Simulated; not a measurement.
# How long does CCSD(T) take for CH4FGaGeO?

CH4FGaGeO (SMILES O=[CH][Ga]([F])[GeH3]) has 9 atoms, and is taken here as neutral and with spin multiplicity 1. A run at the CCSD(T)/def2-TZVPP level (245 basis functions) took 92 s, on 4 threads of an AMD EPYC 9R45 (Zen 5).

Neighbour distances include: Ga–Ge 2.44 Å, Ga–F 1.77 Å, Ga–C 2.04 Å, C–O 1.20 Å. Single points, computed with an electronic-structure code. Each run used 4 threads of an AMD EPYC 9R45 (Zen 5).

| Method | Basis | Energy (hartree) | Correlation energy (hartree) | HOMO–LUMO gap (eV) | Dipole (D) | Wall time | Notes |
| --- | --- | --- | --- | --- | --- | --- | --- |
| BLYP-D4 | def2-TZVPP (245 functions) | −4217.66131 | – | 2.00 | – | 0.95 s |  |
| revPBE-D4 | def2-TZVPP (245 functions) | −4217.20134 | – | 2.02 | – | 0.95 s |  |
| B97M-V | def2-TZVPP (245 functions) | −4216.73356 | – | 2.43 | – | 3.2 s |  |
| r²SCAN-D4 | def2-TZVPP (245 functions) | −4217.43095 | – | 2.35 | 0.67 | 2.0 s | also forces |
| BHLYP-D4 | def2-TZVPP (245 functions) | −4217.41243 | – | 6.32 | – | 1.8 s |  |
| HSE06-D4 | def2-TZVPP (245 functions) | −4216.80489 | – | 3.42 | – | 1.9 s |  |
| PBE0-D4 | def2-TZVPP (245 functions) | −4216.81480 | – | 4.20 | – | 1.6 s |  |
| PBE-QIDH | def2-TZVPP (245 functions) | −4216.11318 | – | – | – | 3.0 s | 21 frozen orbitals |
| MP2 | def2-QZVPP (469 functions) | −4215.00062 | −1.67918 | – | – | 11 s | 21 frozen orbitals |
| RPA@PBE | def2-TZVPP (245 functions) | −4214.86101 | −1.73281 | – | – | 2.0 s | 21 frozen orbitals |
| CCSD(T) | def2-TZVPP (245 functions) | −4214.40246 | −1.17338 | – | – | 92 s | 21 frozen orbitals |

At the same numerical settings on the same kind of machine, PBE-QIDH/def2-TZVPP took about as long as B97M-V/def2-TZVPP, RPA@PBE/def2-TZVPP about 0.62 times as long and CCSD(T)/def2-TZVPP about 28 times as long. A ratio under one can come from fewer iterations or a quieter host. No ratio to B97M-V/def2-TZVPP is drawn for MP2/def2-QZVPP, since the runs differ in settings.

The CCSD(T)/def2-TZVPP run was launched with `dft run in.yaml --threads 4 --pin off --events-out ev --progress --plain --max-ram 10444MiB`.

Times are wall-clock times, each measured once on a shared host, where other jobs can slow it. The times of the program are those of a development build of December 2026. Unless noted, its times include a search for a lower state from other starts. Results belong to these settings; their convergence is not shown here.
